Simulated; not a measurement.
# Timings for ZnSi2NH7: HF and r²SCAN

ZnSi2NH7 (SMILES [SiH3][SiH2][NH][ZnH]) has 11 atoms, and is taken here as neutral and with spin multiplicity 1. A run at the r²SCAN-D4/def2-SVP level (116 basis functions) finished in 2.9 s, on 2 threads of an Arm Neoverse V2. Every run below took under ten seconds.

Neighbour distances include: Zn–N 1.85 Å, Si–Si 2.30 Å, Si–N 1.72 Å, Zn–H 1.48 Å. Single points, run with an electronic-structure code. Hardware for each run: 2 threads of an Arm Neoverse V2.
- r²SCAN-D4 (def2-SVP, 116 functions; no search from other starts): 2.9 s; energy −2416.76322 hartree, HOMO–LUMO gap 5.00 eV
- HF (STO-3G, 48 functions): 1.0 s; energy −2386.24844 hartree

No cost ratio is given, since the runs differ in settings.

The r²SCAN-D4/def2-SVP run was launched with `dft run input.yaml --threads 2 --pin off --max-ram 4350MiB --events-out events.jsonl --progress --plain --runs-dir runs`.

Each time is the wall time of a single run on a shared host, where other jobs can slow it. The program was a development build of December 2026, and later builds may differ in speed. Unless noted, its times include a search for a lower state from other starts. Results belong to these settings; their convergence is not shown here.
